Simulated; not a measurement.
# Timings for C3H3BrS: BLYP, CCSD(T) and more

C3H3BrS (SMILES C=C=C(S)Br) has 8 atoms, and is taken here as neutral and with spin multiplicity 1. A run at the CCSD(T)/def2-TZVPP level (225 basis functions) needed 2.5 min, on 4 threads of an Arm Neoverse V2. Every run below took under five minutes.

Neighbour distances include: C–Br 1.90 Å, C–S 1.76 Å, C–C 1.30 Å, S–H 1.34 Å. Single points, computed with an electronic-structure code. Hardware for each run: 4 threads of an Arm Neoverse V2.

| Method | Basis | Energy (hartree) | Correlation energy (hartree) | HOMO–LUMO gap (eV) | Dipole (D) | Wall time | Notes |
| --- | --- | --- | --- | --- | --- | --- | --- |
| BLYP-D4 | def2-TZVPP (225 functions) | −3088.45444 | – | 3.31 | – | 2.2 s |  |
| revPBE-D4 | def2-TZVPP (225 functions) | −3088.15868 | – | 3.35 | – | 1.9 s |  |
| B97M-V | def2-TZVPP (225 functions) | −3087.89608 | – | 3.87 | – | 9.5 s |  |
| r²SCAN-D4 | def2-TZVPP (225 functions) | −3088.34484 | – | 3.67 | 2.17 | 4.8 s | also forces |
| BHLYP-D4 | def2-TZVPP (225 functions) | −3088.37602 | – | 7.46 | – | 3.4 s |  |
| HSE06-D4 | def2-TZVPP (225 functions) | −3087.87251 | – | 4.60 | – | 3.4 s |  |
| PBE0-D4 | def2-TZVPP (225 functions) | −3087.88208 | – | 5.38 | – | 3.2 s |  |
| B2PLYP | def2-TZVPP (225 functions) | −3087.84059 | – | – | – | 6.0 s | 17 frozen orbitals |
| MP2 | def2-QZVPP (420 functions) | −3086.62124 | −1.28283 | – | – | 23 s | 17 frozen orbitals |
| RPA@PBE | def2-TZVPP (225 functions) | −3086.66721 | −1.45399 | – | – | 4.9 s | 17 frozen orbitals |
| CCSD(T) | def2-TZVPP (225 functions) | −3086.27177 | −0.99878 | – | – | 2.5 min | 17 frozen orbitals |

At the same numerical settings on the same kind of machine, B2PLYP/def2-TZVPP took about 2.8 times as long as BLYP-D4/def2-TZVPP, RPA@PBE/def2-TZVPP about 2.2 times and CCSD(T)/def2-TZVPP about 69 times. No ratio to BLYP-D4/def2-TZVPP is drawn for r²SCAN-D4/def2-TZVPP or MP2/def2-QZVPP, since the runs differ in settings.

The CCSD(T)/def2-TZVPP run was launched with `dft run in.yaml --threads 4 --pin off --events-out ev --progress --plain --max-ram 10444MiB`.

Times are wall-clock times, each measured once on a host shared with other jobs, which makes it rough. The times of the program are those of a development build of December 2026. Unless noted, its times include a search for a lower state from other starts. The results hold for the settings shown, and need not be converged.
